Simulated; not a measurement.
# How long does r²SCAN take for B2Cl6?

B2Cl6 (SMILES Cl[Cl+][B-](Cl)=[B-](Cl)[Cl+]Cl) has 8 atoms, and is taken here as neutral and with spin multiplicity 1. A run at the r²SCAN-D4/def2-SVP level (136 basis functions) needed 5.7 s, on 2 threads of an Arm Neoverse V1. Every run below took under ten seconds.

Neighbour distances: Cl–Cl 2.45 Å, B–Cl 1.71 to 1.74 Å, B–B 1.68 Å. Single points, computed with an electronic-structure code. Each run used 2 threads of an Arm Neoverse V1.

| Method | Basis | Energy (hartree) | HOMO–LUMO gap (eV) | Wall time | Notes |
| --- | --- | --- | --- | --- | --- |
| r²SCAN-D4 | def2-SVP (136 functions) | −2809.80793 | 0.44 | 5.7 s | no search from other starts |
| HF | STO-3G (64 functions) | −2776.05997 | – | 2.5 s |  |

No cost ratio is given, since the runs differ in settings.

The r²SCAN-D4/def2-SVP run was launched with `dft run input.yaml --threads 2 --pin off --max-ram 6090MiB --events-out events.jsonl --progress --plain --runs-dir runs`.

Times are wall-clock times, each measured once on a host shared with other jobs, which makes it rough. The times of the program are those of a development build of December 2026. Unless noted, its times include a search for a lower state from other starts. Results belong to these settings; their convergence is not shown here.
